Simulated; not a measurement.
Timings for C2H3SSi: PBE, CCSD(T) and more

C2H3SSi has 7 atoms, and is taken here with a charge of −1 and with spin multiplicity 1. A run at the CCSD(T)/def2-TZVPPD level (224 basis functions) took 82 s, on 2 threads of an Arm Neoverse V2.

Neighbour distances include: Si–S 2.35 Å, C–S 1.67 Å, C–C 1.24 Å, S–H 1.36 Å. Single points, computed with an electronic-structure code. Settings: def2-TZVPPD (224 functions). Hardware for each run: 2 threads of an Arm Neoverse V2.

Method     Energy (hartree)  Correlation energy (hartree)  HOMO–LUMO gap (eV)  Wall time  Notes
PBE-D4     −765.22564        –                             –                   2.7 s
r²SCAN-D4  −765.53441        –                             –                   5.5 s
B3LYP-D4   −765.69283        –                             –                   3.5 s
PBE0-D4    −765.28104        –                             4.70                3.4 s
ωB97M-V    −765.56203        –                             –                   11 s
CCSD(T)    −764.54406        −0.69029                      –                   82 s       12 frozen orbitals

At the same numerical settings on the same kind of machine, r²SCAN-D4 took about 2.0 times as long as PBE-D4, ωB97M-V about 4.0 times and CCSD(T) about 30 times.

The CCSD(T) run was launched with:
    dft run in.yaml --threads 2 --pin off --events-out ev --progress --plain --max-ram 4352MiB

Each time is the wall time of a single run on a host shared with other jobs, which makes it rough. The times of the program are those of a development build of December 2026. Unless noted, its times include a search for a lower state from other starts. Results belong to these settings; their convergence is not shown here.
